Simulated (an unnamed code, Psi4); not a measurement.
Timings for WNH2SOCl: PBE, CCSD(T) and more

WNH2SOCl (SMILES [NH2][W](=[O])(=[S])[Cl]) has 7 atoms, and is taken here as neutral and with spin multiplicity 1. A run at the CCSD(T)/def2-TZVPP level (230 basis functions) needed 3.5 min in the unnamed code, on 4 threads of an Arm Neoverse V1. Every run below took under five minutes.

Neighbour distances include: W–Cl 2.27 Å, W–S 2.13 Å, W–O 1.69 Å, W–N 1.92 Å. Single points, run with the unnamed code. Settings: core potential. Hardware for each run: 4 threads of an Arm Neoverse V1.

Method     Basis                       Energy (hartree)  Correlation energy (hartree)  HOMO–LUMO gap (eV)  Dipole (D)  Wall time  Notes
LDA        def2-TZVPP (230 functions)  −1053.05119       –                             3.26                –           1.5 s
BLYP-D4    def2-TZVPP (230 functions)  −1056.96440       –                             3.25                –           2.5 s
B97M-V     def2-TZVPP (230 functions)  −1056.72122       –                             3.76                –           10 s
r²SCAN-D4  def2-TZVPP (230 functions)  −1056.89928       –                             3.62                3.93        6.5 s      also forces
HSE06-D4   def2-TZVPP (230 functions)  −1056.50853       –                             4.45                –           3.9 s
LC-ωPBE    def2-TZVPP (230 functions)  −1056.64151       –                             9.91                –           3.0 s
PBE0-D4    def2-TZVPP (230 functions)  −1056.52979       –                             5.22                –           3.4 s
B2PLYP     def2-TZVPP (230 functions)  −1056.51977       –                             –                   –           6.5 s      12 frozen orbitals
MP2        def2-QZVPP (395 functions)  −1055.64223       −1.46619                      –                   –           18 s       12 frozen orbitals
RPA@PBE    def2-TZVPP (230 functions)  −1056.00757       −1.94558                      –                   –           6.0 s      12 frozen orbitals
CCSD(T)    def2-TZVPP (230 functions)  −1055.52177       −1.37667                      –                   –           3.5 min    12 frozen orbitals

With matching settings and hardware, B2PLYP/def2-TZVPP took about 4.4 times as long as LDA/def2-TZVPP, RPA@PBE/def2-TZVPP about 4.0 times and CCSD(T)/def2-TZVPP about 140 times. No ratio to LDA/def2-TZVPP is drawn for r²SCAN-D4/def2-TZVPP or MP2/def2-QZVPP, since the runs differ in settings.

Neighbour distances include: W–Cl 2.27 Å, W–S 2.13 Å, W–O 1.69 Å, W–N 1.92 Å. Single points, computed with Psi4 1.11. Settings: density fitting; core potential.

Method     Basis                       Energy (hartree)  Correlation energy (hartree)  HOMO–LUMO gap (eV)  Dipole (D)  Notes
PBE-D4     def2-TZVPP (230 functions)  −1056.53871       –                             3.29                3.83
r²SCAN-D4  def2-TZVPP (230 functions)  −1056.89942       –                             3.62                3.93
B3LYP-D4   def2-TZVPP (230 functions)  −1057.03599       –                             4.80                3.87
MP2        def2-QZVPP (395 functions)  −1055.64161       −1.46568                      –                   –           12 frozen orbitals; density fitting for correlation

No ratio to PBE-D4/def2-TZVPP is drawn for r²SCAN-D4/def2-TZVPP, B3LYP-D4/def2-TZVPP or MP2/def2-QZVPP, since the runs differ in hardware or settings.

The CCSD(T)/def2-TZVPP run was launched with:
    dft run in.yaml --threads 4 --pin off --events-out ev --progress --plain --max-ram 10444MiB

Each time is the wall time of a single run on a host shared with other jobs, which makes it rough. The unnamed code was a development build of December 2026, and later builds may differ in speed. Unless noted, its times include a search for a lower state from other starts. The results hold for the settings shown, and need not be converged.
